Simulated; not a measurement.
Timings for Ca2AlH8S2O12ClF2: PBE and r²SCAN

The system is a periodic cell of composition Ca2AlH8S2O12ClF2. A run at the r²SCAN level (28 atoms, 5×5×5 k mesh) needed 1.9 min, on 1 thread of an Arm Neoverse V2. Every run below took under ten minutes.

Starting cell: 28 atoms, space group I4/m, edges of 8.252 Å, angles of 130.8°, 130.8° and 72.1°, 11.24 Å³ per atom. Relaxation of the atoms, computed with an electronic-structure code. Further output: populations, fields on a grid and field gradients. Settings: plane waves to 420 eV with PAW; a 5×5×5 k mesh; no spin polarisation. PBE took 4.9 min on 1 thread of an Arm Neoverse V2. Result: gap 5.60 eV.

Cell: 28 atoms, space group I4/m, edges of 8.252 Å, angles of 130.8°, 130.8° and 72.1°, 11.24 Å³ per atom. Single point with forces, stress, populations and field gradients, run with an electronic-structure code. Settings: plane waves to 500 eV with PAW; a 5×5×5 k mesh; no spin polarisation. r²SCAN took 1.9 min on 1 thread of an Arm Neoverse V2. Result: gap 6.19 eV, pressure −2.9 GPa, largest force 0.705 eV/Å.

The forces show that the atoms are well away from equilibrium.

The r²SCAN run was launched with:
    dft run input.yaml --threads 1 --pin off --max-ram 3072MiB --backend cpu --events-out ev --progress --plain --runs-dir out

Each time is the wall time of a single run on a shared host, where other jobs can slow it. The times of the program are those of a development build of December 2026. Gaps are read on the k mesh, which can miss the band edges. The results hold for the settings shown, and need not be converged.
